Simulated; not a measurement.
# Timings for C2H3AgO2: PBE, PBE0 and more

C2H3AgO2 has 8 atoms, and is taken here with a charge of −1 and with spin multiplicity 2. A run at the PBE0-D4/def2-TZVPD level (221 basis functions) finished in 12 s, on 4 threads of an Arm Neoverse V2, building on an earlier run. Every run below took under a minute.

Neighbour distances: Ag–O 1.96 Å, Ag–C 1.98 Å, C–O 1.13 to 1.39 Å, C–H 1.11 Å. Single points, run with an electronic-structure code. Settings: def2-TZVPD (221 functions); unrestricted; no search from other starts; core potential; started from an earlier run. Hardware for each run: 4 threads of an Arm Neoverse V2.

| Method | Energy (hartree) | Wall time |
| --- | --- | --- |
| PBE-D4 | −375.32067 | 9.0 s |
| r²SCAN-D4 | −375.48810 | 19 s |
| PBE0-D4 | −375.28985 | 12 s |

No ratio to PBE-D4 is drawn for r²SCAN-D4 or PBE0-D4, because of a start from an earlier run. The highest filled level lies above zero in at least one run, where the extra charge is then held only by the finite basis.

The PBE0-D4 run was launched with `dft run in.yaml --threads 4 --pin off --events-out ev --progress --plain --max-ram 3916MiB`.

Times are wall-clock times, each measured once on a host shared with other jobs, which makes it rough. The program was a development build of December 2026, and later builds may differ in speed. The results hold for the settings shown, and need not be converged.
